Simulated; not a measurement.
# RbVO3 at 2 levels of theory: results, times and hardware

The system is a crystal of composition RbVO3. A run at the r²SCAN+U level (20 atoms, 5×2×4 k mesh) finished in 22 s, on 6 threads of an Intel Xeon Platinum 8259CL (Cascade Lake).

Starting cell: 20 atoms, space group Pbcm, edges of 5.320, 11.316 and 5.706 Å, angles of 90°, 17.17 Å³ per atom. Relaxation of cell and atoms, run with an electronic-structure code. Settings: plane waves to 420 eV with PAW; a 4×2×4 k mesh; no spin polarisation. PBE took 8.2 min on 1 thread of an Intel Xeon Platinum 8488C (Sapphire Rapids). Result: relaxed volume 18.41 Å³/atom, gap 3.03 eV.

Another cell: 20 atoms, space group Pbcm, edges of 5.261, 11.425 and 5.715 Å, angles of 90°, 17.18 Å³ per atom. Single point with forces and stress, run with an electronic-structure code. Settings: plane waves to 500 eV with PAW (an earlier set); a 5×2×4 k mesh; no spin polarisation. r²SCAN+U (U = 1 eV on V) took 22 s on 6 threads of an Intel Xeon Platinum 8259CL (Cascade Lake). Result: gap 3.60 eV, pressure 1.0 GPa, largest force 0.347 eV/Å.

The r²SCAN+U run was launched with `dft run input.yaml --threads 6 --pin off --max-ram 14336MiB --backend cpu --events-out ev --progress --plain --runs-dir out`.

Each time is the wall time of a single run on a host shared with other jobs, which makes it rough. The program was a development build of December 2026, and later builds may differ in speed. Gaps are read on the k mesh, which can miss the band edges. Results belong to these settings; their convergence is not shown here.
